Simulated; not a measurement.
# Al32As33: results and run times by method

The system is a supercell of composition Al32As33. A run at the HSE06 level (65 atoms, 1×1×1 shifted k mesh) finished in 77 s, on one NVIDIA H100 GPU and 4 threads of an AMD EPYC 7R13 (Zen 3). Every run below took under five minutes.

Cell: 65 atoms, edges of 11.348 Å, angles of 90°, 22.48 Å³ per atom. Single point with forces, populations and analysis of states, computed with an electronic-structure code. Settings: plane waves to 420 eV with PAW; a 1×1×1 shifted k mesh; spin-polarised; symmetry off. HSE06 took 77 s on one NVIDIA H100 GPU and 4 threads of an AMD EPYC 7R13 (Zen 3). Result: largest force 0.272 eV/Å.

At one k point in this cell, the results of HSE06 may be off.

Starting cell: 65 atoms, edges of 11.348 Å, angles of 90°, 22.48 Å³ per atom. Its atoms' positions may differ from those above. Relaxation of the atoms, run with an electronic-structure code. Further output: populations and fields on a grid. Settings: plane waves to 420 eV with PAW; a 1×1×1 shifted k mesh; spin-polarised; symmetry off. PBEsol took 55 s on one NVIDIA H100 GPU and 4 threads of an AMD EPYC 7R13 (Zen 3). Result: gap 0.29 eV, net moment 1.00 μB.

The HSE06 run was launched with `dft run in.yaml --threads 4 --pin off --max-ram 42750MiB --runs-dir r --events-out ev --progress --plain --backend cuda --devices 0, --max-vram 37GiB`.

Each time is the wall time of a single run on a host shared with other jobs, which makes it rough. Other jobs may have used the GPU too. The program was a development build of December 2026, and later builds may differ in speed. With spin, its times can include a search for a lower state. Gaps lie between the cell's highest filled and lowest empty level on the k mesh. Results belong to these settings; their convergence is not shown here.
